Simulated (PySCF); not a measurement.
# C4H11NSi: results and run times by method

C4H11NSi (SMILES [H]N=C[SiH2]C(C)C) has 17 atoms, and is taken here as neutral and with spin multiplicity 1. An NMR calculation at the PBE0/pcSseg-1 level (164 basis functions) needed 37 s in PySCF, on 1 thread of an Intel Xeon at 2.7 GHz. Every run below took under a minute.

Neighbour distances include: Si–C 1.90 Å, C–N 1.27 Å, C–C 1.53 Å, Si–H 1.50 Å. NMR calculations, run with PySCF 2.14.0 (with in-house routines). Settings: pcSseg-1 (164 functions); density fitting. Hardware for each run: 1 thread of an Intel Xeon at 2.7 GHz.

| Method | Mean C shielding (ppm) | Mean H shielding (ppm) | HOMO–LUMO gap (eV) | Wall time | Notes |
| --- | --- | --- | --- | --- | --- |
| PBE0 | 121.5 | 27.89 | 6.33 | 37 s | continuum solvent, tetrahydrofuran |
| ωB97X-D | 123.0 | 28.05 | 9.99 | 37 s |  |

No ratio is drawn from the two times, since the runs differ in settings.

Times are wall-clock times, each measured once on a host shared with other jobs, which makes it rough. The results hold for the settings shown, and need not be converged.
